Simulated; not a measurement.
MnAl7 at 2 levels of theory: results, times and hardware

The system is a crystal of composition MnAl7. A run at the r²SCAN level (8 atoms, 8×8×4 k mesh) finished in 2.0 min, on 1 thread of an Intel Xeon Platinum 8259CL (Cascade Lake). Every run below took under five minutes.

Cell: 8 atoms, space group P4/mmm, edges of 3.952, 3.952 and 7.947 Å, angles of 90°, 15.51 Å³ per atom. Single points with forces, stress and populations, run with an electronic-structure code. Settings: spin-polarised. Each one ran with 1 thread of an Intel Xeon Platinum 8259CL (Cascade Lake).

Method  Basis        k mesh  Gap (eV)  Pressure (GPa)  Largest force (eV/Å)  Net moment (μB)  Wall time
PBE     PAW, 420 eV  6×6×4   none      0.1             0.040                 2.46             35 s
r²SCAN  PAW, 500 eV  8×8×4   none      −0.7            0.218                 3.13             2.0 min

No cost ratio is given, since the runs differ in settings.

The r²SCAN run was launched with:
    dft run input.yaml --threads 1 --pin off --max-ram 2560MiB --backend cpu --events-out ev --progress --plain --runs-dir out

Each time is the wall time of a single run on a host shared with other jobs, which makes it rough. The times of the program are those of a development build of December 2026. With spin, its times can include a search for a lower state. Some runs may not have reached the lowest state. The results hold for the settings shown, and need not be converged.
